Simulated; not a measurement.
# La3Pd4Ge4 at 2 levels of theory: results, times and hardware

The system is a crystal of composition La3Pd4Ge4. A relaxation at fixed volume at the r²SCAN level (11 atoms, 12×12×12 k mesh) finished in 17 min, on 4 threads of an Arm Neoverse V1.

Starting cell: 11 atoms, space group Immm, edges of 13.005 Å, angles of 161.1°, 160.4° and 27.4°, 21.71 Å³ per atom. Relaxation at fixed volume, run with an electronic-structure code. Settings: plane waves to 500 eV with PAW; a 12×12×12 k mesh; no spin polarisation. r²SCAN took 17 min on 4 threads of an Arm Neoverse V1. Result: no gap.

Starting cell: 11 atoms, space group Immm, edges of 12.938 Å, angles of 161.1°, 160.4° and 27.4°, 21.37 Å³ per atom. Relaxation of cell and atoms, computed with an electronic-structure code. Settings: plane waves to 420 eV with PAW; a 12×12×12 k mesh; no spin polarisation. PBE took 19 min on 4 threads of an Arm Neoverse N1. Result: relaxed volume 21.66 Å³/atom, no gap.

The r²SCAN run was launched with `dft run input.yaml --threads 4 --pin off --max-ram 10240MiB --backend cpu --events-out ev --progress --plain --runs-dir out`.

Times are wall-clock times, each measured once on a shared host, where other jobs can slow it. The times of the program are those of a development build of December 2026. Results belong to these settings; their convergence is not shown here.
